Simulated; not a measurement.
# Timings for C215P: PBE and HSE06

The system is a supercell of composition C215P. A run at the HSE06 level (216 atoms, 1×1×1 shifted k mesh) needed 1.8 min, on one NVIDIA GB200 GPU and 8 threads of an Arm Neoverse V2.

Cell: 216 atoms, edges of 10.661 Å, angles of 90°, 5.61 Å³ per atom. Single point with forces, populations and analysis of states, computed with an electronic-structure code. Settings: plane waves to 420 eV with PAW; a 1×1×1 shifted k mesh; spin-polarised; symmetry off. HSE06 took 1.8 min on one NVIDIA GB200 GPU and 8 threads of an Arm Neoverse V2. Result: largest force 0.661 eV/Å.

At one k point in this cell, the results of HSE06 may be off. The forces show that the atoms are well away from equilibrium.

Another structure of this composition, at the start: 216 atoms, edges of 10.715 Å, angles of 90°, 5.70 Å³ per atom. Relaxation of the atoms, computed with an electronic-structure code. Settings: plane waves to 420 eV with PAW (an earlier set); a 1×1×1 k mesh; spin-polarised; total moment held. PBE took 47 s on one NVIDIA H100 GPU and 4 threads of an AMD EPYC 7R13 (Zen 3). Result: gap 0.15 eV, net moment 1.00 μB.

The HSE06 run was launched with `dft run in.yaml --threads 8 --pin off --max-ram 118750MiB --runs-dir r --events-out ev --progress --plain --backend cuda --devices 0, --max-vram 170GiB`.

Each time is the wall time of a single run on a shared host, where other jobs can slow it. Other jobs may have used the GPU too. The times of the program are those of a development build of December 2026. With spin, its times can include a search for a lower state. Gaps lie between the cell's highest filled and lowest empty level on the k mesh. Results belong to these settings; their convergence is not shown here.
